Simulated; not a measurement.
How long does CCSD(T) take for CH3Cl3Sn?

CH3Cl3Sn (SMILES [CH3][Sn]([Cl])([Cl])[Cl]) has 8 atoms, and is taken here as neutral and with spin multiplicity 3, which need not be its ground state. A run at the CCSD(T)/def2-SVP level (109 basis functions) took 4.4 min, on 1 thread of an Intel Xeon 6975P-C (Granite Rapids). Every run below took under five minutes.

Neighbour distances: Sn–Cl 2.31 Å, Sn–C 2.11 Å, C–H 1.09 Å. Single points, computed with an electronic-structure code. Settings: unrestricted; core potential. Each one ran with 1 thread of an Intel Xeon 6975P-C (Granite Rapids).

Method   Basis                       Energy (hartree)  Correlation energy (hartree)  Wall time  Notes
PBE      def2-SVP (109 functions)    −1633.67736       –                             32 s
SVWN5    def2-SVP (109 functions)    −1629.14634       –                             32 s
r²SCAN   def2-SVP (109 functions)    −1634.27142       –                             42 s
HF       def2-SVP (109 functions)    −1630.91123       –                             38 s
B3LYP    def2-SVP (109 functions)    −1634.40367       –                             35 s
PBE0     def2-SVP (109 functions)    −1633.79292       –                             35 s
ωB97M-V  def2-SVP (109 functions)    −1634.13468       –                             3.4 min
B2PLYP   def2-SVP (109 functions)    −1633.50734       –                             35 s       20 frozen orbitals
MP2      def2-SVP (109 functions)    −1631.53865       −0.62741                      44 s       20 frozen orbitals
RPA@PBE  def2-mTZVP (130 functions)  −1632.50400       −1.17095                      34 s       20 frozen orbitals
CCSD(T)  def2-SVP (109 functions)    −1631.62272       −0.71149                      4.4 min    20 frozen orbitals

No ratio to PBE/def2-SVP is drawn for the higher levels, because of different settings or searches for a lower state. MP2/def2-SVP gives 88 % of the correlation energy of CCSD(T)/def2-SVP. The T1 diagnostic reaches 0.046, so coupled cluster is less dependable here than usual.

The CCSD(T)/def2-SVP run was launched with:
    dft run input.yaml --threads 1 --pin off --max-ram 3480MiB --events-out events.jsonl --progress --plain --runs-dir runs

Times are wall-clock times, each measured once on a shared host, where other jobs can slow it. The program was a development build of December 2026, and later builds may differ in speed. Unless noted, its times include a search for a lower state from other starts. The results hold for the settings shown, and need not be converged.
